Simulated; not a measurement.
The cost of calculations on C7H5Br

C7H5Br (SMILES Brc1cccc2c1C2) has 13 atoms, and is taken here as neutral and with spin multiplicity 1. A run at the CCSD(T)/def2-SVP level (155 basis functions) finished in 52 s, on 4 threads of an Arm Neoverse V1. Every run below took under a minute.

Neighbour distances: C–Br 1.91 Å, C–C 1.36 to 1.50 Å, C–H 1.09 to 1.10 Å. Single points, computed with an electronic-structure code. Each run used 4 threads of an Arm Neoverse V1.

Method   Basis                       Energy (hartree)  Correlation energy (hartree)  Wall time  Notes
MP2      def2-TZVPP (335 functions)  −2841.76670       −1.38103                      13 s       16 frozen orbitals
CCSD(T)  def2-SVP (155 functions)    −2841.00807       −1.22762                      52 s       16 frozen orbitals

No cost ratio is given, since the runs differ in settings.

Another geometry was used too. Neighbour distances: C–Br 1.91 Å, C–C 1.35 to 1.49 Å, C–H 1.08 Å. Single point, run with an electronic-structure code. Settings: def2-SVP (155 functions); no search from other starts. r²SCAN-D4 took 2.3 s on 4 threads of an Arm Neoverse V1. Result: energy −2843.14283 hartree.

The CCSD(T)/def2-SVP run was launched with:
    dft run input.yaml --threads 4 --pin off --max-ram 7830MiB --events-out events.jsonl --progress --plain --runs-dir runs

Each time is the wall time of a single run on a host shared with other jobs, which makes it rough. The program was a development build of December 2026, and later builds may differ in speed. Unless noted, its times include a search for a lower state from other starts. Results belong to these settings; their convergence is not shown here.
